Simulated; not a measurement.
# C3H8P: results and run times by method

C3H8P has 12 atoms, and is taken here as neutral and with spin multiplicity 2. A run at the CCSD(T)/def2-SVP level (100 basis functions) needed 6.6 s, on 8 threads of an Arm Neoverse V2.

Neighbour distances: C–P 1.81 Å, C–C 1.50 Å, P–H 1.43 Å, C–H 1.10 to 1.11 Å. Single points, computed with an electronic-structure code. Settings: def2-SVP (100 functions); unrestricted. Each run used 8 threads of an Arm Neoverse V2.

| Method | Energy (hartree) | Correlation energy (hartree) | Wall time | Notes |
| --- | --- | --- | --- | --- |
| PBE | −459.89831 | – | 0.80 s |  |
| SVWN5 | −457.82608 | – | 0.44 s |  |
| r²SCAN | −460.13176 | – | 1.8 s |  |
| HF | −458.76219 | – | 0.40 s |  |
| B3LYP | −460.25551 | – | 0.98 s |  |
| PBE0-D4 | −459.96414 | – | 1.0 s |  |
| ωB97M-V | −460.12418 | – | 3.6 s |  |
| B2PLYP | −459.94622 | – | 1.2 s | 8 frozen orbitals |
| MP2 | −459.29143 | −0.52924 | 0.44 s | 8 frozen orbitals |
| RPA@PBE | −459.66121 | −0.93543 | 1.1 s | 8 frozen orbitals |
| CCSD(T) | −459.37483 | −0.61264 | 6.6 s | 8 frozen orbitals |

No ratio to PBE is drawn for the higher levels, because of different settings or searches for a lower state. MP2 gives 86 % of the correlation energy of CCSD(T).

The CCSD(T) run was launched with `dft run input.yaml --threads 8 --pin off --max-ram 17400MiB --events-out events.jsonl --progress --plain --runs-dir runs`.

Times are wall-clock times, each measured once on a shared host, where other jobs can slow it. The program was a development build of December 2026, and later builds may differ in speed. Unless noted, its times include a search for a lower state from other starts. Results belong to these settings; their convergence is not shown here.
